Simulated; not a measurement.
# What PBEsol and HSE06 cost for RhSi

The system is a crystal of composition RhSi. A run at the HSE06 level (8 atoms, 4×4×4 k mesh) took 16 s, on 8 threads of an Intel Xeon Platinum 8124M (Skylake/Cascade Lake). Every run below took under a minute.

Cell: 8 atoms, space group P2_13, edges of 4.673 Å, angles of 90°, 12.75 Å³ per atom. Single points with forces and stress, run with an electronic-structure code. Settings: plane waves to 420 eV with PAW (an earlier set); no spin polarisation.
- PBEsol (12×12×12 mesh): 9.0 s on 4 threads of an AMD EPYC 7R13 (Zen 3); no gap, pressure 0.0 GPa, largest force 0.001 eV/Å
- HSE06 (4×4×4 mesh): 16 s on 8 threads of an Intel Xeon Platinum 8124M (Skylake/Cascade Lake); no gap, pressure −1.5 GPa, largest force 0.060 eV/Å

No ratio is drawn from the two times, since the runs differ in hardware and settings.

The HSE06 run was launched with `dft run input.yaml --threads 8 --pin off --max-ram 22528MiB --backend cpu --events-out ev --progress --plain --runs-dir out`.

Each time is the wall time of a single run on a shared host, where other jobs can slow it. The times of the program are those of a development build of December 2026. Results belong to these settings; their convergence is not shown here.
